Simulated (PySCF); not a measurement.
# The cost of calculations on C7H19NSi

C7H19NSi (SMILES CCC(C)N([SiH3])C(C)C) has 28 atoms, and is taken here as neutral and with spin multiplicity 1. An NMR calculation at the B3LYP/pcSseg-1 level (255 basis functions) finished in 2.8 min in PySCF, on 1 thread of an Intel Xeon at 2.5 GHz. Every run below took under five minutes.

Neighbour distances include: Si–N 1.74 Å, C–N 1.46 Å, C–C 1.52 to 1.53 Å, Si–H 1.49 to 1.50 Å. NMR calculations, run with PySCF 2.14.0 (with in-house routines). Settings: pcSseg-1 (255 functions); density fitting. Hardware for each run: 1 thread of an Intel Xeon at 2.5 GHz.

| Method | Mean C shielding (ppm) | Mean H shielding (ppm) | HOMO–LUMO gap (eV) | Wall time | Notes |
| --- | --- | --- | --- | --- | --- |
| B3LYP | 147.0 | 29.59 | 6.71 | 2.8 min |  |
| PBE0 | 153.2 | 29.48 | 7.14 | 3.0 min | also field gradients |

No ratio is drawn from the two times, since the runs differ in settings.

Times are wall-clock times, each measured once on a host shared with other jobs, which makes it rough. Results belong to these settings; their convergence is not shown here.
